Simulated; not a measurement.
# CaPb3S4 at 2 levels of theory: results, times and hardware

The system is a crystal of composition CaPb3S4. A run at the r²SCAN level (8 atoms, 8×8×8 k mesh) took 39 s, on 2 threads of an Arm Neoverse V2. Every run below took under a minute.

Cell: 8 atoms, space group R-3m, edges of 13.944 Å, angles of 17.2°, 25.87 Å³ per atom. Single points with forces, stress and bands on a path, computed with an electronic-structure code. Settings: an 8×8×8 k mesh; no spin polarisation. Each run used 2 threads of an Arm Neoverse V2.

| Method | Basis | Gap (eV) | Pressure (GPa) | Largest force (eV/Å) | Wall time |
| --- | --- | --- | --- | --- | --- |
| PBE | PAW, 420 eV | 0.91 | 0.9 | 0.043 | 16 s |
| r²SCAN | PAW, 500 eV | 1.21 | 0.0 | 0.003 | 39 s |

No cost ratio is given, since the runs differ in settings.

The r²SCAN run was launched with `dft run input.yaml --threads 2 --pin off --max-ram 3686MiB --backend cpu --events-out ev --progress --plain --runs-dir out`.

Each time is the wall time of a single run on a host shared with other jobs, which makes it rough. The program was a development build of December 2026, and later builds may differ in speed. Gaps are read on the k mesh, which can miss the band edges. Results belong to these settings; their convergence is not shown here.
